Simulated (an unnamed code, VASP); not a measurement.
# CaTiF6 at 2 levels of theory: results, times and hardware

The system is a crystal of composition CaTiF6. A relaxation of cell and atoms at the r²SCAN+rVV10 level (8 atoms, 8×8×4 k mesh) finished in 92 min in VASP, with 1 MPI rank on an Intel Xeon Platinum 8259CL (Cascade Lake).

Starting cell: 8 atoms, space group P4/mmm, edges of 3.399, 3.399 and 6.571 Å, angles of 90°, 9.49 Å³ per atom. Relaxation of cell and atoms, computed with VASP 6.6.1. Settings: plane waves to 660 eV with PAW (Ca_sv, F, Ti_sv); an 8×8×4 k mesh; no spin polarisation. r²SCAN+rVV10 took 92 min with 1 MPI rank on an Intel Xeon Platinum 8259CL (Cascade Lake). Result: relaxed volume 9.42 Å³/atom, gap 1.07 eV.

The time of r²SCAN+rVV10 includes a first relaxation with PBE, which took 29 min.

Starting cell: 8 atoms, space group P4/mmm, edges of 3.981, 3.981 and 8.863 Å, angles of 90°, 17.56 Å³ per atom. Relaxation of cell and atoms, run with the unnamed code. Settings: plane waves to 420 eV with PAW; a 6×6×2 k mesh; no spin polarisation. PBEsol result: relaxed volume 9.49 Å³/atom, gap 0.74 eV.

Each step of the r²SCAN+rVV10 run was launched with `mpirun -np 1 vasp_std > vasp.out`.

Each time is the wall time of a single run on a host shared with other jobs, which makes it rough. The unnamed code was a development build of December 2026. Gaps are read on the k mesh, which can miss the band edges. The results hold for the settings shown, and need not be converged.
